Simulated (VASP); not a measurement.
# The cost of calculations on Ba3TiWZnO9

The system is a periodic cell of composition Ba3TiWZnO9. A run at the r²SCAN level (30 atoms, 5×5×2 k mesh) took 5.6 min in VASP, on one NVIDIA H100 GPU and 4 MPI ranks on an AMD EPYC 7R13 (Zen 3). Every run below took under ten minutes.

Cell: 30 atoms, space group P6_3mc, edges of 5.882, 5.882 and 14.448 Å, angles of 90°, 90° and 120°, 14.43 Å³ per atom. Single points with forces, stress and field gradients, computed with VASP 6.6.1. Settings: a 5×5×2 k mesh; no spin polarisation. Each run used one NVIDIA H100 GPU and 4 MPI ranks on an AMD EPYC 7R13 (Zen 3).
- PBE (plane waves to 520 eV with PAW (Ba_sv, O, Ti_sv, W_sv, Zn)): 4.3 min; gap 2.82 eV, pressure −1.5 GPa, largest force 0.573 eV/Å
- r²SCAN (plane waves to 580 eV with PAW (Ba_sv, O, Ti_sv, W_sv, Zn)): 5.6 min; gap 3.18 eV, pressure −5.1 GPa, largest force 0.832 eV/Å

No ratio is drawn from the two times, since the runs differ in settings. The forces show that the atoms are well away from equilibrium. The time of r²SCAN includes a first step with PBE, which took 2.3 min. A busy host probably lengthened the run of r²SCAN.

Each step of the r²SCAN run was launched with `mpirun -np 4 vasp_std > vasp.out`.

Times are wall-clock times, each measured once on a shared host, where other jobs can slow it. Other jobs may have used the GPU too. Gaps are read on the k mesh, which can miss the band edges. The results hold for the settings shown, and need not be converged.
